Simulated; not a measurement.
The cost of calculations on CH4OSi

CH4OSi has 7 atoms, and is taken here as neutral and with spin multiplicity 1. A run at the CCSD(T)/def2-TZVPP level (160 basis functions) finished in 8.0 s, on 4 threads of an Arm Neoverse V2.

Neighbour distances include: Si–C 1.73 Å, C–O 1.35 Å, Si–H 1.47 to 1.48 Å, O–H 0.96 Å. The geometry need not be a minimum. Single points, run with an electronic-structure code. Hardware for each run: 4 threads of an Arm Neoverse V2.

Method     Basis                       Energy (hartree)  Correlation energy (hartree)  HOMO–LUMO gap (eV)  Wall time  Notes
BLYP-D4    def2-TZVPP (160 functions)  −405.19061        –                             –                   0.70 s
PBE-D4     def2-TZVPP (160 functions)  −404.93371        –                             –                   0.70 s
B97M-V     def2-TZVPP (160 functions)  −405.11171        –                             –                   2.4 s
r²SCAN-D4  def2-TZVPP (160 functions)  −405.12214        –                             –                   1.4 s
B3LYP-D4   def2-TZVPP (160 functions)  −405.24241        –                             –                   0.80 s
PBE0-D4    def2-TZVPP (160 functions)  −404.95918        –                             4.74                0.85 s
ωB97M-V    def2-TZVPP (160 functions)  −405.13812        –                             –                   2.6 s
B2PLYP     def2-TZVPP (160 functions)  −405.00174        –                             –                   1.6 s      7 frozen orbitals
MP2        def2-QZVPP (304 functions)  −404.54636        −0.56994                      –                   4.7 s      7 frozen orbitals
RPA@PBE    def2-TZVPP (160 functions)  −404.80641        −0.88487                      –                   1.6 s      7 frozen orbitals
CCSD(T)    def2-TZVPP (160 functions)  −404.54520        −0.58321                      –                   8.0 s      7 frozen orbitals

On like hardware and at like settings, B2PLYP/def2-TZVPP took about 0.66 times as long as B97M-V/def2-TZVPP, RPA@PBE/def2-TZVPP about 0.68 times and CCSD(T)/def2-TZVPP about 3.4 times. A ratio under one can come from fewer iterations or a quieter host. No ratio to B97M-V/def2-TZVPP is drawn for B3LYP-D4/def2-TZVPP, PBE0-D4/def2-TZVPP or MP2/def2-QZVPP, because of different settings or a very short run.

The CCSD(T)/def2-TZVPP run was launched with:
    dft run in.yaml --threads 4 --pin off --events-out ev --progress --plain --max-ram 9574MiB

Times are wall-clock times, each measured once on a host shared with other jobs, which makes it rough. The program was a development build of December 2026, and later builds may differ in speed. Unless noted, its times include a search for a lower state from other starts. The results hold for the settings shown, and need not be converged.
